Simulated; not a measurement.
# What PBE and CCSDTQ cost for RuH2

RuH2 has 3 atoms, and is taken here with a charge of +1 and with spin multiplicity 6, which need not be its ground state. A run at the CCSDTQ/def2-SVP level (41 basis functions) needed 33 s, on one NVIDIA H100 GPU and 2 threads of an AMD EPYC 7R13 (Zen 3). Every run below took under a minute.

Neighbour distances: Ru–H 1.69 Å. Single points, run with an electronic-structure code. Settings: core potential.

| Method | Basis | Energy (hartree) | Correlation energy (hartree) | Wall time | Hardware | Notes |
| --- | --- | --- | --- | --- | --- | --- |
| PBE | def2-TZVPP (84 functions) | −95.65620 | – | 8.0 s | 1 thread, AMD EPYC 7R13 (Zen 3) | unrestricted |
| r²SCAN | def2-TZVPP (84 functions) | −95.69165 | – | 3.1 s | 1 thread, AMD EPYC 7R13 (Zen 3) | unrestricted |
| HF | def2-TZVPP (84 functions) | −94.93576 | – | 1.1 s | 1 thread, AMD EPYC 7R13 (Zen 3) | unrestricted |
| B3LYP | def2-TZVPP (84 functions) | −95.67567 | – | 2.0 s | 1 thread, AMD EPYC 7R13 (Zen 3) | unrestricted |
| PBE0 | def2-TZVPP (84 functions) | −95.63205 | – | 2.0 s | 1 thread, AMD EPYC 7R13 (Zen 3) | unrestricted |
| ωB97M-V | def2-TZVPP (84 functions) | −95.53730 | – | 15 s | 1 thread, AMD EPYC 7R13 (Zen 3) | unrestricted |
| B2PLYP | def2-TZVPP (84 functions) | −95.45029 | – | 3.6 s | 1 thread, AMD EPYC 7R13 (Zen 3) | 4 frozen orbitals; unrestricted |
| RPA@PBE | def2-TZVPP (84 functions) | −95.27503 | −0.35702 | 11 s | 1 thread, AMD EPYC 7R13 (Zen 3) | 4 frozen orbitals; unrestricted |
| CCSD(T) | def2-TZVPP (84 functions) | −95.15376 | −0.21799 | 9.0 s | 1 thread, AMD EPYC 7R13 (Zen 3) | 4 frozen orbitals; unrestricted |
| CCSDT(Q) | def2-TZVPP (84 functions) | −95.15467 | −0.21890 | 12 s | 1 × NVIDIA H100 + 2 threads, AMD EPYC 7R13 (Zen 3) | 4 frozen orbitals; unrestricted |
| CCSDTQ | def2-SVP (41 functions) | −95.06769 | −0.16409 | 33 s | 1 × NVIDIA H100 + 2 threads, AMD EPYC 7R13 (Zen 3) | 4 frozen orbitals; restricted open-shell |

No ratio to PBE/def2-TZVPP is drawn for the higher levels, because of different hardware or settings or searches for a lower state. CCSDT(Q)/def2-TZVPP lies 0.91 millihartree below CCSD(T)/def2-TZVPP.

The CCSDTQ/def2-SVP run was launched with `dft run in.yaml --threads 2 --pin off --events-out ev --progress --plain --max-ram 24576MiB --backend cuda --devices 0, --max-vram 18GiB`.

Times are wall-clock times, each measured once on a host shared with other jobs, which makes it rough. Other jobs may have used the GPU too. The times of the program are those of a development build of December 2026. Unless noted, its times include a search for a lower state from other starts. The results hold for the settings shown, and need not be converged.
